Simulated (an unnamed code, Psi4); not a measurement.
Li2I2: results and run times by method

Li2I2 has 4 atoms, and is taken here with a charge of +1 and with spin multiplicity 2. A run at the CCSD(T)/def2-TZVPP level (138 basis functions) needed 2.0 min in the unnamed code, on 4 threads of an Arm Neoverse V2, building on an earlier run.

Neighbour distances: Li–I 2.59 Å, Li–Li 2.84 Å. Single points, computed with the unnamed code. Settings: unrestricted; core potential. Each run used 4 threads of an Arm Neoverse V2.

Method     Basis                       Energy (hartree)  Correlation energy (hartree)  Wall time  Notes
PBE-D4     def2-TZVP (128 functions)   −610.28302        –                             1.6 s      no search from other starts; started from an earlier run
r²SCAN-D4  def2-TZVP (128 functions)   −610.57453        –                             3.7 s      no search from other starts; started from an earlier run
PBE0-D4    def2-TZVP (128 functions)   −610.33651        –                             4.4 s
B2PLYP     def2-mTZVPP (94 functions)  −609.60591        –                             8.0 s      8 frozen orbitals; also forces
CCSD(T)    def2-TZVPP (138 functions)  −609.15883        −1.01847                      2.0 min    8 frozen orbitals; no search from other starts; started from an earlier run

No ratio to PBE-D4/def2-TZVP is drawn for the higher levels, because of different settings or a start from an earlier run.

Another geometry was used too. Neighbour distances: Li–I 2.71 Å, Li–Li 3.11 Å. Single points, computed with Psi4 1.11. Settings: def2-SVP (70 functions); unrestricted; core potential. Each one ran with 1 thread of an Intel Xeon 6975P-C (Granite Rapids).

Method      Energy (hartree)  Correlation energy (hartree)  Notes
HSE06       −610.31046        –
DSD-PBEP86  −609.26280        –                             8 frozen orbitals; density fitting for correlation
MP3         −608.36480        −0.26321                      8 frozen orbitals

No ratio to HSE06 is drawn for DSD-PBEP86 or MP3, since the runs differ in settings.

The CCSD(T)/def2-TZVPP run was launched with:
    dft run in.yaml --threads 4 --pin off --events-out ev --progress --plain --max-ram 3916MiB

Each time is the wall time of a single run on a host shared with other jobs, which makes it rough. The times of the unnamed code are those of a development build of December 2026. Unless noted, its times include a search for a lower state from other starts. The results hold for the settings shown, and need not be converged.
